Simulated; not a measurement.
# V5H17O21 at 7 levels of theory: results, times and hardware

V5H17O21 has 43 atoms, and is taken here as neutral and with spin multiplicity 1. A run at the RPA@PBE/def2-SVP level (534 basis functions) finished in 11 s, on one NVIDIA H100 GPU and 2 threads of an AMD EPYC 7R13 (Zen 3), building on an earlier run.

Neighbour distances: V–V 3.42 Å, V–O 1.60 to 1.89 Å, O–H 0.97 to 1.06 Å. No bond of normal length joins its 5 pieces, which come within 1.42 Å. Single points, computed with an electronic-structure code. Settings: no search from other starts. Each one ran with one NVIDIA H100 GPU and 2 threads of an AMD EPYC 7R13 (Zen 3).

| Method | Basis | Energy (hartree) | Correlation energy (hartree) | HOMO–LUMO gap (eV) | Wall time | Notes |
| --- | --- | --- | --- | --- | --- | --- |
| PBE-D4 | def2-TZVP (978 functions) | −6309.12108 | – | 2.58 | 11 s | density fitting; started from an earlier run |
| r²SCAN-D4 | def2-SVP (534 functions) | −6308.32994 | – | 2.74 | 11 s | density fitting; started from an earlier run |
| HF | 6-31G (358 functions) | −6295.46243 | – | 12.29 | 6.5 s |  |
| B3LYP-D4 | 6-31G (358 functions) | −6310.23532 | – | 4.14 | 9.0 s |  |
| PBE0-D4 | def2-TZVP (978 functions) | −6308.82626 | – | 4.91 | 14 s | density fitting; started from an earlier run |
| MP2 | def2-SVP (534 functions) | −6301.10378 | −6.65210 | – | 49 s | 46 frozen orbitals; started from an earlier run |
| RPA@PBE | def2-SVP (534 functions) | −6303.15189 | −9.26064 | – | 11 s | 46 frozen orbitals; started from an earlier run |

No ratio to PBE-D4/def2-TZVP is drawn for the higher levels, because of different settings or a start from an earlier run.

The RPA@PBE/def2-SVP run was launched with `dft run in.yaml --threads 2 --pin off --events-out ev --progress --plain --max-ram 22528MiB --backend cuda --devices 0, --max-vram 18GiB`.

Each time is the wall time of a single run on a shared host, where other jobs can slow it. Other jobs may have used the GPU too. The times of the program are those of a development build of December 2026. Results belong to these settings; their convergence is not shown here.
